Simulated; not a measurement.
# Timings for C3H2Al: HF and r²SCAN

C3H2Al (SMILES [CH-]1[C-]2[Al+][CH]12) has 6 atoms, and is taken here with a charge of −1 and with spin multiplicity 1. A run at the r²SCAN-D4/def2-SVPD level (100 basis functions) needed 3.3 s, on 1 thread of an Arm Neoverse V1.

Neighbour distances: Al–C 1.98 to 2.05 Å, C–C 1.33 to 1.78 Å, C–H 1.09 to 1.13 Å. Single points, run with an electronic-structure code. Hardware for each run: 1 thread of an Arm Neoverse V1.

| Method | Basis | Energy (hartree) | Wall time | Notes |
| --- | --- | --- | --- | --- |
| r²SCAN-D4 | def2-SVPD (100 functions) | −357.57039 | 3.3 s | no search from other starts |
| HF | STO-3G (26 functions) | −351.97874 | 0.12 s |  |

No ratio is drawn from the two times, since the runs differ in settings.

The r²SCAN-D4/def2-SVPD run was launched with `dft run input.yaml --threads 1 --pin off --max-ram 2610MiB --events-out events.jsonl --progress --plain --runs-dir runs`.

Each time is the wall time of a single run on a host shared with other jobs, which makes it rough. The times of the program are those of a development build of December 2026. Unless noted, its times include a search for a lower state from other starts. Results belong to these settings; their convergence is not shown here.
